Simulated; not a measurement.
# The cost of calculations on Li7Ba8MgF24

The system is a supercell of composition Li7Ba8MgF24. A run at the HSE06 level (40 atoms, 1×1×1 shifted k mesh) finished in 11 min, on 8 threads of an AMD EPYC 7R13 (Zen 3).

Cell: 40 atoms, edges of 7.917 Å, angles of 90°, 12.41 Å³ per atom. Single point with forces, populations and analysis of states, run with an electronic-structure code. Settings: plane waves to 420 eV with PAW; a 1×1×1 shifted k mesh; spin-polarised; symmetry off. HSE06 took 11 min on 8 threads of an AMD EPYC 7R13 (Zen 3). Result: gap 0.45 eV, largest force 0.099 eV/Å, net moment 1.00 μB.

At one k point in this cell, the results of HSE06 may be off.

Starting cell: 40 atoms, edges of 7.917 Å, angles of 90°, 12.41 Å³ per atom. Its atoms' positions may differ from those above. Relaxation of the atoms, run with an electronic-structure code. Further output: populations. Settings: plane waves to 420 eV with PAW; a 1×1×1 shifted k mesh; spin-polarised; symmetry off. PBEsol took 59 s on 8 threads of an AMD EPYC 7R13 (Zen 3). Result: gap 0.05 eV, net moment 1.00 μB.

The HSE06 run was launched with `dft run in.yaml --threads 8 --pin off --max-ram 13300MiB --runs-dir r --events-out ev --progress --plain`.

Times are wall-clock times, each measured once on a host shared with other jobs, which makes it rough. The times of the program are those of a development build of December 2026. With spin, its times can include a search for a lower state. Gaps lie between the cell's highest filled and lowest empty level on the k mesh. The 1×1×1 mesh is coarse, and a denser one would cost more. Results belong to these settings; their convergence is not shown here.
